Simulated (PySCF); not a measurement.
How long does PBE0 take for C5H8F3N?

C5H8F3N (SMILES CNCCC(F)=C(F)F) has 17 atoms, and is taken here as neutral and with spin multiplicity 1. A TDDFT calculation at the PBE0/def2-SVPD level (253 basis functions) needed 57 s in PySCF, on 1 thread of an Arm Neoverse V2.

Neighbour distances include: C–F 1.32 to 1.35 Å, C–N 1.45 Å, C–C 1.33 to 1.54 Å, N–H 1.02 Å. TDDFT calculations with polarisability, run with PySCF 2.14.0 (with in-house routines). Settings: def2-SVPD (253 functions); density fitting. Each run used 1 thread of an Arm Neoverse V2.

Method  Lowest singlet excitation (eV)  HOMO–LUMO gap (eV)  Wall time  Notes
BLYP    4.83                            4.76                44 s       1 singlet; Tamm–Dancoff
PBE0    5.84                            7.06                57 s       6 singlets and 2 triplets

No cost ratio is given, since the runs differ in settings.

Times are wall-clock times, each measured once on a host shared with other jobs, which makes it rough. Results belong to these settings; their convergence is not shown here.
